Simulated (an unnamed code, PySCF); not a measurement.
# The cost of calculations on C3H2ClFO

C3H2ClFO (SMILES C=C(F)C(=O)Cl) has 8 atoms, and is taken here as neutral and with spin multiplicity 1. A run at the CCSD(T)/def2-SVP level (98 basis functions) finished in 9.0 s in the unnamed code, on 2 threads of an Intel Xeon at 2.7 GHz.

Neighbour distances include: C–Cl 1.79 Å, C–F 1.34 Å, C–O 1.20 Å, C–C 1.35 to 1.50 Å. Single points, run with the unnamed code. Hardware for each run: 2 threads of an Intel Xeon at 2.7 GHz.
- MP2 (def2-TZVPP, 225 functions; 10 frozen orbitals): 6.3 s; energy −749.79782 hartree, correlation energy −1.13454 hartree
- CCSD(T) (def2-SVP, 98 functions; 10 frozen orbitals): 9.0 s; energy −749.10758 hartree, correlation energy −0.95017 hartree

No cost ratio is given, since the runs differ in settings.

Another geometry was used too. Neighbour distances include: C–Cl 1.75 Å, C–F 1.34 Å, C–O 1.19 Å, C–C 1.33 to 1.48 Å. NMR calculation with field gradients, run with PySCF 2.14.0 (with in-house routines). Settings: pcSseg-1 (119 functions); density fitting; PBE0. Result: mean C shielding 36.7 ppm, mean H shielding 25.75 ppm, HOMO–LUMO gap 6.11 eV.

Another geometry was used too. Neighbour distances include: C–Cl 1.76 Å, C–F 1.34 Å, C–O 1.18 Å, C–C 1.33 to 1.48 Å. Single point, computed with the unnamed code. Settings: def2-SVP (98 functions); no search from other starts. r²SCAN-D4 took 1.4 s on 2 threads of an Intel Xeon at 2.7 GHz. Result: energy −750.22317 hartree.

The CCSD(T)/def2-SVP run was launched with `dft run input.yaml --threads 2 --pin off --max-ram 4350MiB --events-out events.jsonl --progress --plain --runs-dir runs`.

Times are wall-clock times, each measured once on a shared host, where other jobs can slow it. The unnamed code was a development build of December 2026, and later builds may differ in speed. Unless noted, its times include a search for a lower state from other starts. Results belong to these settings; their convergence is not shown here.
